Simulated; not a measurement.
# The cost of calculations on GeSi2H2F

GeSi2H2F (SMILES F[SiH2][Ge]#[Si-]) has 6 atoms, and is taken here with a charge of −1 and with spin multiplicity 1. A run at the CCSD(T)/def2-SVPD level (125 basis functions) needed 17 s, on 2 threads of an Intel Xeon Platinum 8259CL (Cascade Lake). Every run below took under a minute.

Neighbour distances: Ge–Si 2.24 to 2.41 Å, Si–F 1.72 Å, Si–H 1.52 Å. Single points, run with an electronic-structure code. Hardware for each run: 2 threads of an Intel Xeon Platinum 8259CL (Cascade Lake).
- MP2 (def2-TZVPPD, 224 functions; 20 frozen orbitals): 8.7 s; energy −2754.67424 hartree, correlation energy −0.74486 hartree
- CCSD(T) (def2-SVPD, 125 functions; 20 frozen orbitals): 17 s; energy −2754.02400 hartree, correlation energy −0.68006 hartree

No cost ratio is given, since the runs differ in settings.

Another geometry was used too. Neighbour distances: Ge–Si 2.25 to 2.28 Å, Si–F 1.68 Å, Si–H 1.51 to 1.52 Å. Single point, run with an electronic-structure code. Settings: def2-SVPD (125 functions); no search from other starts. r²SCAN-D4 took 2.4 s on 2 threads of an Intel Xeon Platinum 8259CL (Cascade Lake). Result: energy −2756.48900 hartree, HOMO–LUMO gap 1.71 eV.

The CCSD(T)/def2-SVPD run was launched with `dft run input.yaml --threads 2 --pin off --max-ram 4350MiB --events-out events.jsonl --progress --plain --runs-dir runs`.

Times are wall-clock times, each measured once on a shared host, where other jobs can slow it. The program was a development build of December 2026, and later builds may differ in speed. Unless noted, its times include a search for a lower state from other starts. The results hold for the settings shown, and need not be converged.
